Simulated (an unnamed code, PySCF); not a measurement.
# What r²SCAN cost for C4H6N2O

C4H6N2O (SMILES CCc1ncno1) has 13 atoms, and is taken here as neutral and with spin multiplicity 1.

Neighbour distances include: N–O 1.36 Å, C–O 1.34 Å, C–N 1.30 to 1.36 Å, C–C 1.48 to 1.53 Å. Single points, computed with the unnamed code. Hardware for each run: 2 threads of an Intel Xeon at 2.7 GHz.

| Method | Basis | Energy (hartree) | Wall time | Notes |
| --- | --- | --- | --- | --- |
| r²SCAN-D4 | def2-SVP (128 functions) | −340.28292 | 2.5 s | no search from other starts |
| HF | STO-3G (41 functions) | −334.42077 | 0.33 s |  |

No ratio is drawn from the two times, since the runs differ in settings.

Neighbour distances include: N–O 1.36 Å, C–O 1.34 Å, C–N 1.30 to 1.36 Å, C–C 1.48 to 1.53 Å. NMR calculation with field gradients and fields on a grid, run with PySCF 2.14.0 (with in-house routines). Settings: pcSseg-1 (149 functions); density fitting; PBE0. Result: mean C shielding 88.5 ppm, mean H shielding 28.59 ppm, HOMO–LUMO gap 7.64 eV.

The r²SCAN-D4/def2-SVP run was launched with `dft run input.yaml --threads 2 --pin off --max-ram 4350MiB --events-out events.jsonl --progress --plain --runs-dir runs`.

Times are wall-clock times, each measured once on a host shared with other jobs, which makes it rough. The times of the unnamed code are those of a development build of December 2026. Unless noted, its times include a search for a lower state from other starts. Results belong to these settings; their convergence is not shown here.
